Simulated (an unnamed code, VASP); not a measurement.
# Ti8 at 2 levels of theory: results, times and hardware

The system is a supercell of composition Ti8. A relaxation of the atoms and part of the cell at the r²SCAN+rVV10 level (8 atoms, 21×21×5 k mesh) needed 65 s in the unnamed code, on 4 threads of an Intel Xeon 6975P-C (Granite Rapids).

Starting cell: 8 atoms, edges of 2.924, 2.924 and 18.552 Å, angles of 90°, 90° and 120°, 17.17 Å³ per atom. Relaxation of the atoms and part of the cell, computed with the unnamed code. Further output: fields on a grid. Settings: plane waves to 500 eV with PAW (an earlier set); a 21×21×5 k mesh; no spin polarisation. r²SCAN+rVV10 took 65 s on 4 threads of an Intel Xeon 6975P-C (Granite Rapids). Result: relaxed volume 17.15 Å³/atom, no gap.

Another structure of this composition: 8 atoms, edges of 2.862, 2.862 and 18.134 Å, angles of 90°, 90° and 120°, 16.08 Å³ per atom. Single point with forces and stress, run with VASP 6.6.1. Settings: plane waves to 400 eV with PAW (Ti_sv); a 21×21×5 k mesh; no spin polarisation; LDA, with 1 MPI rank on an Intel Xeon Platinum 8259CL (Cascade Lake). Result: no gap, pressure −0.8 GPa.

The r²SCAN+rVV10 run was launched with `dft run input.yaml --threads 4 --pin off --max-ram 10240MiB --backend cpu --events-out ev --progress --plain --runs-dir out`.

Each time is the wall time of a single run on a shared host, where other jobs can slow it. The times of the unnamed code are those of a development build of December 2026. Results belong to these settings; their convergence is not shown here.
